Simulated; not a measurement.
# The cost of calculations on Si3H6F2

Si3H6F2 has 11 atoms, and is taken here with a charge of +1 and with spin multiplicity 2. A run at the B97M-V/cc-pVTZ-DK level (246 basis functions) needed 17 s, on 4 threads of an AMD EPYC 7B13 (Zen 3). Every run below took under a minute.

Neighbour distances: Si–Si 2.35 Å, Si–F 1.60 Å, Si–H 1.49 Å. Single point with forces, run with an electronic-structure code. Settings: cc-pVTZ-DK (246 functions); unrestricted. B97M-V took 17 s on 4 threads of an AMD EPYC 7B13 (Zen 3). Result: energy −1073.32379 hartree.

Another geometry was used too. Neighbour distances: Si–F 2.00 Å. No bond of normal length joins its 9 pieces, which come within 1.86 Å. The geometry need not be a minimum. Single point, run with an electronic-structure code. Settings: 6-31++G** (138 functions); restricted open-shell. PBEsol-D3(BJ) took 5.5 s on 4 threads of an AMD EPYC 7B13 (Zen 3). Result: energy −1068.35080 hartree.

The B97M-V/cc-pVTZ-DK run was launched with `dft run in.yaml --threads 4 --pin off --events-out ev --progress --plain --max-ram 10444MiB`.

Times are wall-clock times, each measured once on a shared host, where other jobs can slow it. The times of the program are those of a development build of December 2026. Unless noted, its times include a search for a lower state from other starts. The results hold for the settings shown, and need not be converged.
